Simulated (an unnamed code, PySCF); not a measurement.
# C3H5F2NO at 4 levels of theory: results, times and hardware

C3H5F2NO (SMILES NC(=O)CC(F)F) has 12 atoms, and is taken here as neutral and with spin multiplicity 1. A run at the CCSD(T)/def2-SVP level (123 basis functions) took 20 s in the unnamed code, on 2 threads of an Intel Xeon.

Neighbour distances include: C–F 1.36 Å, C–O 1.22 Å, C–N 1.36 Å, C–C 1.51 to 1.53 Å. Single points, run with the unnamed code. Hardware for each run: 2 threads of an Intel Xeon.

| Method | Basis | Energy (hartree) | Correlation energy (hartree) | Wall time | Notes |
| --- | --- | --- | --- | --- | --- |
| MP2 | def2-TZVPP (287 functions) | −446.34201 | −1.42189 | 12 s | 7 frozen orbitals |
| CCSD(T) | def2-SVP (123 functions) | −445.56727 | −1.18381 | 20 s | 7 frozen orbitals |

No ratio is drawn from the two times, since the runs differ in settings.

Another geometry was used too. Neighbour distances include: C–F 1.36 Å, C–O 1.21 Å, C–N 1.35 Å, C–C 1.52 to 1.53 Å. NMR calculation with field gradients and fields on a grid, run with PySCF 2.14.0 (with in-house routines). Settings: pcSseg-1 (144 functions); density fitting; PBE0. Result: mean C shielding 75.0 ppm, mean H shielding 27.46 ppm, HOMO–LUMO gap 8.26 eV.

Neighbour distances include: C–F 1.36 Å, C–O 1.21 Å, C–N 1.35 Å, C–C 1.52 to 1.53 Å. Single point, run with the unnamed code. Settings: def2-SVP (123 functions); no search from other starts. r²SCAN-D4 took 2.0 s on 2 threads of an Intel Xeon. Result: energy −446.45675 hartree.

The CCSD(T)/def2-SVP run was launched with `dft run input.yaml --threads 2 --pin off --max-ram 4350MiB --events-out events.jsonl --progress --plain --runs-dir runs`.

Each time is the wall time of a single run on a shared host, where other jobs can slow it. The times of the unnamed code are those of a development build of December 2026. Unless noted, its times include a search for a lower state from other starts. Results belong to these settings; their convergence is not shown here.
